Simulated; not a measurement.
# Hf32O64Cl: results and run times by method

The system is a supercell of composition Hf32O64Cl. A run at the HSE06 level (97 atoms, 1×1×1 k mesh) needed 1.7 min, on one NVIDIA H100 GPU and 4 threads of an AMD EPYC 7R13 (Zen 3), building on an earlier run. Every run below took under five minutes.

Cell: 97 atoms, edges of 10.323, 10.425 and 10.705 Å, angles of 90°, 99.7° and 90°, 11.71 Å³ per atom. Single points with forces, run with an electronic-structure code. Settings: spin-polarised; total moment held. Each one ran with one NVIDIA H100 GPU and 4 threads of an AMD EPYC 7R13 (Zen 3).

| Method | Basis | k mesh | Gap (eV) | Largest force (eV/Å) | Net moment (μB) | Wall time | Notes |
| --- | --- | --- | --- | --- | --- | --- | --- |
| PBE | PAW (an earlier set), 420 eV | 2×2×2 shifted | 0.97 | 0.055 | 1.00 | 43 s | started from an earlier run; also populations, field gradients and analysis of states |
| r²SCAN | PAW (an earlier set), 500 eV | 1×1×1 | 1.59 | 0.249 | 1.00 | 11 s |  |
| HSE06 | PAW (an earlier set), 420 eV | 1×1×1 | 2.75 | 0.412 | 1.00 | 1.7 min | started from an earlier run; also populations, field gradients and analysis of states |

No ratio to PBE is drawn for r²SCAN or HSE06, since the runs differ in settings.

Each time is the wall time of a single run on a host shared with other jobs, which makes it rough. Other jobs may have used the GPU too. The times of the program are those of a development build of December 2026. With spin, its times can include a search for a lower state. Gaps lie between the cell's highest filled and lowest empty level on the k mesh. The results hold for the settings shown, and need not be converged.
